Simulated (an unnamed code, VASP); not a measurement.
# Timings for Eu2HgIn: PBE and r²SCAN

The system is a crystal of composition Eu2HgIn. A relaxation of cell and atoms at the r²SCAN level (4 atoms, 10×10×10 k mesh) finished in 5.1 min in the unnamed code, on 1 thread of an Arm Neoverse V1.

Starting cell: 4 atoms, space group Fm-3m, edges of 5.559 Å, angles of 60°, 30.36 Å³ per atom. Relaxation of cell and atoms, run with the unnamed code. Further output: populations. Settings: plane waves to 500 eV with PAW; a 10×10×10 k mesh; spin-polarised. r²SCAN took 5.1 min on 1 thread of an Arm Neoverse V1. Result: relaxed volume 29.97 Å³/atom, no gap, net moment 14.16 μB.

The cell is the same as at the start above. Single point with populations and fields on a grid, run with VASP 6.6.1. Settings: plane waves to 600 eV with PAW (Eu, Hg, In_d); a 4×4×4 k mesh; spin-polarised; PBE. Result: no gap, pressure −0.1 GPa, net moment 13.83 μB.

The r²SCAN run was launched with `dft run input.yaml --threads 1 --pin off --max-ram 2560MiB --backend cpu --events-out ev --progress --plain --runs-dir out`.

Each time is the wall time of a single run on a host shared with other jobs, which makes it rough. The times of the unnamed code are those of a development build of December 2026. With spin, its times can include a search for a lower state. Some runs may not have reached the lowest state. The results hold for the settings shown, and need not be converged.
